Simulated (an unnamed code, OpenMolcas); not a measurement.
# How long does CCSD(T) take for BSiH4OF?

BSiH4OF has 8 atoms, and is taken here with a charge of +1 and with spin multiplicity 2. A run at the CCSD(T)/def2-TZVPP level (191 basis functions) needed 9.5 s in the unnamed code, on one NVIDIA H100 GPU and 2 threads of an AMD EPYC 7R13 (Zen 3).

Neighbour distances include: Si–O 1.71 Å, B–F 1.28 Å, B–O 1.35 Å, Si–H 1.48 to 1.53 Å. Single points, run with the unnamed code. Settings: def2-SVP (80 functions); unrestricted. Each one ran with 1 thread of an Intel Xeon 6975P-C (Granite Rapids).

| Method | Energy (hartree) | Correlation energy (hartree) | Wall time | Notes |
| --- | --- | --- | --- | --- |
| PBE | −490.93767 | – | 1.9 s |  |
| SVWN5 | −488.67503 | – | 0.95 s |  |
| r²SCAN | −491.18081 | – | 3.9 s |  |
| HF | −489.75527 | – | 1.8 s |  |
| B3LYP | −491.33048 | – | 2.1 s |  |
| PBE0-D4 | −490.96458 | – | 2.3 s |  |
| ωB97M-V | −491.20098 | – | 8.7 s |  |
| B2PLYP | −490.99806 | – | 4.5 s | 8 frozen orbitals |
| MP2 | −490.26419 | −0.50891 | 2.4 s | 8 frozen orbitals |
| RPA@PBE | −490.58633 | −0.89916 | 3.3 s | 8 frozen orbitals |
| CCSD(T) | −490.32860 | −0.57333 | 14 s | 8 frozen orbitals |

No ratio to PBE is drawn for the higher levels, because of different settings or searches for a lower state. MP2 gives 89 % of the correlation energy of CCSD(T).

Another geometry was used too. Neighbour distances include: Si–O 1.66 Å, B–F 1.32 Å, B–O 1.34 Å, Si–H 1.48 Å. Single points, computed with the unnamed code. Settings: unrestricted.

| Method | Basis | Energy (hartree) | Correlation energy (hartree) | Wall time | Hardware | Notes |
| --- | --- | --- | --- | --- | --- | --- |
| PBE-D4 | def2-TZVPP (191 functions) | −491.26613 | – | 28 s | 2 threads, AMD EPYC 7R13 (Zen 3) |  |
| CCSD(T) | def2-TZVPP (191 functions) | −490.81172 | −0.72721 | 9.5 s | 1 × NVIDIA H100 + 2 threads, AMD EPYC 7R13 (Zen 3) | 8 frozen orbitals |
| CCSDT | 6-31G (48 functions) | −490.19789 | −0.36727 | 6.3 min | 2 threads, AMD EPYC 7R13 (Zen 3) | 8 frozen orbitals |

No ratio to PBE-D4/def2-TZVPP is drawn for CCSD(T)/def2-TZVPP or CCSDT/6-31G, since the runs differ in hardware or settings. The T1 diagnostic reaches 0.060, so coupled cluster is less dependable here than usual. A busy host probably lengthened the run of CCSDT/6-31G.

Neighbour distances include: Si–O 1.66 Å, B–F 1.32 Å, B–O 1.34 Å, Si–H 1.48 Å. Single points, computed with OpenMolcas 26.06. Settings: 6-311+G** (120 functions); unrestricted. Each one ran with 1 thread of an Intel Xeon 6975P-C (Granite Rapids).

| Method | Energy (hartree) |
| --- | --- |
| PBE | −491.22507 |
| r²SCAN | −491.46949 |
| HF | −490.02863 |
| B3LYP | −491.61773 |

The CCSD(T)/def2-TZVPP run was launched with `dft run in.yaml --threads 2 --pin off --events-out ev --progress --plain --max-ram 32768MiB --backend cuda --devices 0, --max-vram 18GiB`.

Times are wall-clock times, each measured once on a shared host, where other jobs can slow it. Other jobs may have used the GPU too. The times of the unnamed code are those of a development build of December 2026. Unless noted, its times include a search for a lower state from other starts. The results hold for the settings shown, and need not be converged.
